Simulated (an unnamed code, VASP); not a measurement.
# What r²SCAN cost for Cs2HgTlF6

The system is a crystal of composition Cs2HgTlF6. A run at the r²SCAN level (10 atoms, 6×6×6 k mesh) finished in 18 min in VASP, with 1 MPI rank on an Intel Xeon.

Cell: 10 atoms, space group Fm-3m, edges of 6.747 Å, angles of 60°, 21.72 Å³ per atom. Single point with forces and stress, run with VASP 6.6.1. Settings: plane waves to 660 eV with PAW (Cs_sv, F, Hg, Tl_d); a 6×6×6 k mesh; no spin polarisation. r²SCAN took 18 min with 1 MPI rank on an Intel Xeon. Result: no gap, pressure −1.2 GPa, largest force 1.084 eV/Å.

The forces show that the atoms are well away from equilibrium. The time of r²SCAN includes a first step with PBE, which took 5.5 min.

Another cell: 10 atoms, space group Fm-3m, edges of 6.754 Å, angles of 60°, 21.78 Å³ per atom. Single point with forces and stress, run with the unnamed code. Settings: plane waves to 420 eV with PAW; a 3×3×3 k mesh; no spin polarisation; PBEsol. Result: no gap, pressure −1.8 GPa, largest force 0.849 eV/Å.

The forces show that the atoms are well away from equilibrium.

Each step of the r²SCAN run was launched with `mpirun -np 1 vasp_std > vasp.out`.

Times are wall-clock times, each measured once on a host shared with other jobs, which makes it rough. Results belong to these settings; their convergence is not shown here.
